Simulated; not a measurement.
# C5H10O2: results and run times by method

C5H10O2 (SMILES CC(=O)OC(C)C) has 17 atoms, and is taken here as neutral and with spin multiplicity 3, which need not be its ground state. A run at the B3LYP/6-31G* level (125 basis functions) finished in 60 s, on 1 thread of an Arm Neoverse V1.

Neighbour distances: C–O 1.20 to 1.44 Å, C–C 1.50 to 1.51 Å, C–H 1.09 Å. Single points, run with an electronic-structure code. Settings: unrestricted. Each one ran with 1 thread of an Arm Neoverse V1.

| Method | Basis | Energy (hartree) | Wall time |
| --- | --- | --- | --- |
| HF | 3-21G (83 functions) | −342.83330 | 12 s |
| B3LYP | 6-31G* (125 functions) | −346.82513 | 60 s |

No ratio is drawn from the two times, since the runs differ in settings.

The B3LYP/6-31G* run was launched with `dft run job.yaml --threads 1 --pin off --max-ram 3480MiB --events-out events.jsonl --progress --plain --runs-dir runs`.

Times are wall-clock times, each measured once on a host shared with other jobs, which makes it rough. The program was a development build of December 2026, and later builds may differ in speed. Unless noted, its times include a search for a lower state from other starts. Results belong to these settings; their convergence is not shown here.
